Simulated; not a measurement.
# CH2KLiN at 2 levels of theory: results, times and hardware

CH2KLiN (SMILES [LiH-][C]#[N+][KH-]) has 6 atoms, and is taken here with a charge of −1 and with spin multiplicity 1. A run at the CCSD(T)/def2-SVPD level (95 basis functions) finished in 4.8 s, on 1 thread of an Arm Neoverse V1.

Neighbour distances include: K–N 2.68 Å, C–N 1.17 Å, Li–C 2.07 Å, K–H 2.41 Å. Single points, computed with an electronic-structure code. Each run used 1 thread of an Arm Neoverse V1.

| Method | Basis | Energy (hartree) | Correlation energy (hartree) | Wall time | Notes |
| --- | --- | --- | --- | --- | --- |
| MP2 | def2-TZVPPD (166 functions) | −700.72715 | −0.58809 | 3.9 s | 7 frozen orbitals |
| CCSD(T) | def2-SVPD (95 functions) | −700.38692 | −0.43875 | 4.8 s | 7 frozen orbitals |

No ratio is drawn from the two times, since the runs differ in settings.

The CCSD(T)/def2-SVPD run was launched with `dft run input.yaml --threads 1 --pin off --max-ram 2610MiB --events-out events.jsonl --progress --plain --runs-dir runs`.

Times are wall-clock times, each measured once on a host shared with other jobs, which makes it rough. The program was a development build of December 2026, and later builds may differ in speed. Unless noted, its times include a search for a lower state from other starts. The results hold for the settings shown, and need not be converged.
